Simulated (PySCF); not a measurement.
# C3H12B2N2: results and run times by method

C3H12B2N2 (SMILES C=C[BH-]1[NH2+][BH-](C)[NH2+]1) has 19 atoms, and is taken here as neutral and with spin multiplicity 1. A TDDFT calculation at the HSE06/def2-SVPD level (236 basis functions) needed 66 s in PySCF, on 1 thread of an Arm Neoverse V1. Every run below took under five minutes.

Neighbour distances include: C–C 1.32 Å, B–N 1.58 to 1.59 Å, B–C 1.59 to 1.61 Å, N–H 1.01 Å. TDDFT calculations with polarisability, run with PySCF 2.14.0 (with in-house routines). Settings: def2-SVPD (236 functions); density fitting. Hardware for each run: 1 thread of an Arm Neoverse V1.
- HSE06 (6 singlets and 2 triplets): 66 s; lowest singlet excitation 6.38 eV, HOMO–LUMO gap 6.50 eV
- PBE0 (6 singlets and 2 triplets; also fields on a grid): 46 s; lowest singlet excitation 6.44 eV, HOMO–LUMO gap 7.26 eV

No cost ratio is given, since the runs differ in settings.

Each time is the wall time of a single run on a shared host, where other jobs can slow it. Results belong to these settings; their convergence is not shown here.
